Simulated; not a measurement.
What r²SCAN and MP2 cost for C2H12Si3

C2H12Si3 (SMILES C[SiH2][SiH](C)[SiH3]) has 17 atoms, and is taken here as neutral and with spin multiplicity 1. A run at the MP2/def2-TZVPP level (356 basis functions) finished in 33 s, on 2 threads of an AMD EPYC (Zen 3). Every run below took under a minute.

Neighbour distances: Si–Si 2.35 Å, Si–C 1.89 Å, Si–H 1.50 Å, C–H 1.10 Å. Single points, run with an electronic-structure code. Each run used 2 threads of an AMD EPYC (Zen 3).

Method   Basis                       Energy (hartree)  Correlation energy (hartree)  Wall time  Notes
MP2      def2-TZVPP (356 functions)  −950.33625        −0.74308                      33 s       17 frozen orbitals
CCSD(T)  def2-SVP (142 functions)    −949.91035        −0.71177                      54 s       17 frozen orbitals

No ratio is drawn from the two times, since the runs differ in settings.

Another geometry was used too. Neighbour distances: Si–Si 2.33 Å, Si–C 1.90 to 1.91 Å, Si–H 1.47 to 1.48 Å, C–H 1.09 Å. Single point, run with an electronic-structure code. Settings: def2-SVP (142 functions); no search from other starts. r²SCAN-D4 took 6.6 s on 2 threads of an AMD EPYC (Zen 3). Result: energy −951.44997 hartree, HOMO–LUMO gap 6.12 eV.

The MP2/def2-TZVPP run was launched with:
    dft run input.yaml --threads 2 --pin off --max-ram 5220MiB --events-out events.jsonl --progress --plain --runs-dir runs

Times are wall-clock times, each measured once on a host shared with other jobs, which makes it rough. The times of the program are those of a development build of December 2026. Unless noted, its times include a search for a lower state from other starts. The results hold for the settings shown, and need not be converged.
